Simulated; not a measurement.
# CH4FNSi at 3 levels of theory: results, times and hardware

CH4FNSi (SMILES [CH2+][N][SiH2]F) has 8 atoms, and is taken here with a charge of +1 and with spin multiplicity 2. A run at the PBE0/def2-TZVPD level (193 basis functions) finished in 24 s, on 2 threads of an Intel Xeon at 2.5 GHz (Skylake/Cascade Lake).

Neighbour distances include: Si–F 1.58 Å, Si–N 1.74 Å, C–N 1.22 Å, Si–H 1.46 Å. Single points, computed with an electronic-structure code. Settings: unrestricted. Hardware for each run: 2 threads of an Intel Xeon 6975P-C (Granite Rapids).

| Method | Basis | Energy (hartree) | Wall time | Notes |
| --- | --- | --- | --- | --- |
| r²SCAN-D4 | def2-SVP (80 functions) | −483.94391 | 1.1 s | no search from other starts |
| HF | STO-3G (28 functions) | −476.90547 | 0.10 s |  |

No ratio is drawn from the two times, since the runs differ in settings. ⟨S²⟩ of the unrestricted determinant reaches 0.93, against 0.75 for a pure spin state.

Another geometry was used too. Neighbour distances include: Si–F 1.64 Å, Si–N 1.73 Å, C–N 1.26 Å, Si–H 1.48 Å. Single point, run with an electronic-structure code. Settings: def2-TZVPD (193 functions); unrestricted. PBE0 took 24 s on 2 threads of an Intel Xeon at 2.5 GHz (Skylake/Cascade Lake). Result: energy −484.05088 hartree.

The PBE0/def2-TZVPD run was launched with `dft run input.yaml --threads 2 --pin off --max-ram 4350MiB --events-out events.jsonl --progress --plain --runs-dir runs`.

Each time is the wall time of a single run on a shared host, where other jobs can slow it. The times of the program are those of a development build of December 2026. Unless noted, its times include a search for a lower state from other starts. Results belong to these settings; their convergence is not shown here.
